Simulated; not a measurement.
# C2H8BO at 2 levels of theory: results, times and hardware

C2H8BO (SMILES CB[OH+]C) has 12 atoms, and is taken here with a charge of +1 and with spin multiplicity 1. A run at the r²SCAN-D4/def2-SVP level (96 basis functions) finished in 1.3 s, on 2 threads of an Arm Neoverse V2.

Neighbour distances include: C–O 1.44 Å, B–O 1.38 Å, B–C 1.55 Å, O–H 0.97 Å. Single points, run with an electronic-structure code. Each run used 2 threads of an Arm Neoverse V2.
- r²SCAN-D4 (def2-SVP, 96 functions; no search from other starts): 1.3 s; energy −180.58976 hartree
- HF (STO-3G, 28 functions): 0.10 s; energy −177.54519 hartree

No ratio is drawn from the two times, since the runs differ in settings.

The r²SCAN-D4/def2-SVP run was launched with `dft run input.yaml --threads 2 --pin off --max-ram 4350MiB --events-out events.jsonl --progress --plain --runs-dir runs`.

Times are wall-clock times, each measured once on a shared host, where other jobs can slow it. The times of the program are those of a development build of December 2026. Unless noted, its times include a search for a lower state from other starts. Results belong to these settings; their convergence is not shown here.
